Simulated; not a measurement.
# How long does r²SCAN take for C2H5O3?

C2H5O3 (SMILES [O]COCO) has 10 atoms, and is taken here as neutral and with spin multiplicity 2. A run at the r²SCAN-D4/def2-SVP level (95 basis functions) took 2.6 s, on 2 threads of an Arm Neoverse V2.

Neighbour distances: C–O 1.27 to 1.42 Å, O–H 0.97 Å, C–H 1.10 to 1.13 Å. Single points, run with an electronic-structure code. Settings: unrestricted. Each run used 2 threads of an Arm Neoverse V2.
- r²SCAN-D4 (def2-SVP, 95 functions; no search from other starts): 2.6 s; energy −304.41164 hartree
- HF (STO-3G, 30 functions): 0.26 s; energy −299.17560 hartree

No ratio is drawn from the two times, since the runs differ in settings.

The r²SCAN-D4/def2-SVP run was launched with `dft run input.yaml --threads 2 --pin off --max-ram 4350MiB --events-out events.jsonl --progress --plain --runs-dir runs`.

Times are wall-clock times, each measured once on a shared host, where other jobs can slow it. The times of the program are those of a development build of December 2026. Unless noted, its times include a search for a lower state from other starts. Results belong to these settings; their convergence is not shown here.
